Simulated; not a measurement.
C4H9F at 2 levels of theory: results, times and hardware

C4H9F (SMILES CC(C)(C)F) has 14 atoms, and is taken here as neutral and with spin multiplicity 3, which need not be its ground state. A run at the PBE0/def2-SVPD level (175 basis functions) took 23 s, on 2 threads of an AMD EPYC 9R45 (Zen 5).

Neighbour distances: C–F 1.42 Å, C–C 1.53 Å, C–H 1.11 Å. Single point, computed with an electronic-structure code. Settings: def2-SVPD (175 functions); unrestricted. PBE0 took 23 s on 2 threads of an AMD EPYC 9R45 (Zen 5). Result: energy −256.91608 hartree.

Another geometry was used too. Neighbour distances: C–F 1.40 Å, C–C 1.52 Å, C–H 1.09 Å. Single point, computed with an electronic-structure code. Settings: def2-SVP (115 functions); unrestricted; no search from other starts. r²SCAN-D4 took 2.9 s on 2 threads of an AMD EPYC 9R45 (Zen 5). Result: energy −257.02917 hartree.

The PBE0/def2-SVPD run was launched with:
    dft run input.yaml --threads 2 --pin off --max-ram 4350MiB --events-out events.jsonl --progress --plain --runs-dir runs

Times are wall-clock times, each measured once on a shared host, where other jobs can slow it. The times of the program are those of a development build of December 2026. Unless noted, its times include a search for a lower state from other starts. The results hold for the settings shown, and need not be converged.
